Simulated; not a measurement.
# Co16PH3: results and run times by method

The system is a slab of composition Co16PH3. A run at the r²SCAN level (20 atoms, 6×6×1 k mesh) finished in 12 s, on one NVIDIA H100 GPU and 2 threads of an AMD EPYC 7R13 (Zen 3). Every run below took under a minute.

Cell: 20 atoms, edges of 5.020, 5.020 and 22.607 Å, angles of 90°, 90° and 60°. Single points with forces, run with an electronic-structure code. Settings: a 6×6×1 k mesh; spin-polarised. Each run used one NVIDIA H100 GPU and 2 threads of an AMD EPYC 7R13 (Zen 3).

| Method | Basis | Gap (eV) | Largest force (eV/Å) | Net moment (μB) | Wall time |
| --- | --- | --- | --- | --- | --- |
| PBE | PAW, 420 eV | none | 0.695 | 27.28 | 7.4 s |
| PBEsol | PAW, 420 eV | none | 0.843 | 27.27 | 9.4 s |
| r²SCAN | PAW, 500 eV | none | 0.859 | 28.38 | 12 s |

No ratio to PBE is drawn for r²SCAN, since the runs differ in settings. The forces show that the atoms are well away from equilibrium.

Times are wall-clock times, each measured once on a host shared with other jobs, which makes it rough. Other jobs may have used the GPU too. The times of the program are those of a development build of December 2026. The results hold for the settings shown, and need not be converged.
